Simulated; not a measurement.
# Timings for GaAl: PBE, CCSDT(Q) and more

GaAl has 2 atoms, and is taken here with a charge of −1 and with spin multiplicity 4, which need not be its ground state. A run at the CCSDT(Q)/aug-cc-pVDZ level (63 basis functions) took 34 s, on 1 thread of an Arm Neoverse V1.

Neighbour distances: Ga–Al 2.51 Å. Single points, computed with an electronic-structure code. Settings: unrestricted. Hardware for each run: 1 thread of an Arm Neoverse V1.

| Method | Basis | Energy (hartree) | Correlation energy (hartree) | Wall time | Notes |
| --- | --- | --- | --- | --- | --- |
| BLYP | aug-cc-pVDZ (63 functions) | −2167.31780 | – | 3.1 s |  |
| PBE | aug-cc-pVDZ (63 functions) | −2166.82053 | – | 2.3 s |  |
| r²SCAN | aug-cc-pVDZ (63 functions) | −2167.20072 | – | 8.5 s | also forces |
| HF | aug-cc-pVDZ (63 functions) | −2165.12320 | – | 3.8 s |  |
| B3LYP | aug-cc-pVDZ (63 functions) | −2167.31171 | – | 3.3 s |  |
| ωB97M-V | aug-cc-pVDZ (63 functions) | −2167.11666 | – | 18 s | also forces |
| ωB97X-V | aug-cc-pVDZ (63 functions) | −2166.99683 | – | 13 s |  |
| B2PLYP | aug-cc-pVDZ (63 functions) | −2166.70185 | – | 5.0 s | 19 frozen orbitals |
| MP2 | def2-SVPD (62 functions) | −2164.91580 | −0.09727 | 5.5 s | 19 frozen orbitals; also forces |
| RPA@PBE | aug-cc-pVDZ (63 functions) | −2165.30981 | −0.20963 | 3.5 s | 19 frozen orbitals |
| CCSD(T) | aug-cc-pVDZ (63 functions) | −2165.25375 | −0.13055 | 14 s | 19 frozen orbitals; also forces |
| CCSDT(Q) | aug-cc-pVDZ (63 functions) | −2165.25605 | −0.13285 | 34 s | 19 frozen orbitals |

No ratio to PBE/aug-cc-pVDZ is drawn for the higher levels, because of different settings or searches for a lower state. The highest filled level lies above zero in at least one run, where the extra charge is then held only by the finite basis. CCSDT(Q)/aug-cc-pVDZ lies 2.30 millihartree below CCSD(T)/aug-cc-pVDZ.

The CCSDT(Q)/aug-cc-pVDZ run was launched with `dft run in.yaml --threads 1 --pin off --events-out ev --progress --plain --max-ram 2393MiB`.

Times are wall-clock times, each measured once on a shared host, where other jobs can slow it. The times of the program are those of a development build of December 2026. Unless noted, its times include a search for a lower state from other starts. Results belong to these settings; their convergence is not shown here.
